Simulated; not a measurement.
# Timings for C2H4BSi: PBE, CCSD(T) and more

C2H4BSi has 8 atoms, and is taken here with a charge of −1 and with spin multiplicity 1. A run at the CCSD(T)/def2-TZVPPD level (227 basis functions) needed 1.8 min, on 2 threads of an Intel Xeon 6975P-C (Granite Rapids). Every run below took under five minutes.

Neighbour distances include: Si–C 1.84 to 1.95 Å, B–Si 2.02 Å, C–C 1.46 Å, B–C 1.39 Å. Single points, computed with an electronic-structure code. Settings: def2-TZVPPD (227 functions). Each run used 2 threads of an Intel Xeon 6975P-C (Granite Rapids).

| Method | Energy (hartree) | Correlation energy (hartree) | HOMO–LUMO gap (eV) | Wall time | Notes |
| --- | --- | --- | --- | --- | --- |
| PBE-D4 | −392.62476 | – | – | 1.6 s |  |
| r²SCAN-D4 | −392.82323 | – | – | 2.8 s |  |
| B3LYP-D4 | −392.94887 | – | – | 2.1 s |  |
| PBE0-D4 | −392.66169 | – | 3.83 | 1.9 s |  |
| ωB97M-V | −392.84069 | – | – | 6.0 s |  |
| CCSD(T) | −392.21905 | −0.63028 | – | 1.8 min | 8 frozen orbitals |

On like hardware and at like settings, r²SCAN-D4 took about 1.8 times as long as PBE-D4, ωB97M-V about 3.9 times and CCSD(T) about 68 times.

The CCSD(T) run was launched with `dft run in.yaml --threads 2 --pin off --events-out ev --progress --plain --max-ram 4352MiB`.

Times are wall-clock times, each measured once on a shared host, where other jobs can slow it. The times of the program are those of a development build of December 2026. Unless noted, its times include a search for a lower state from other starts. Results belong to these settings; their convergence is not shown here.
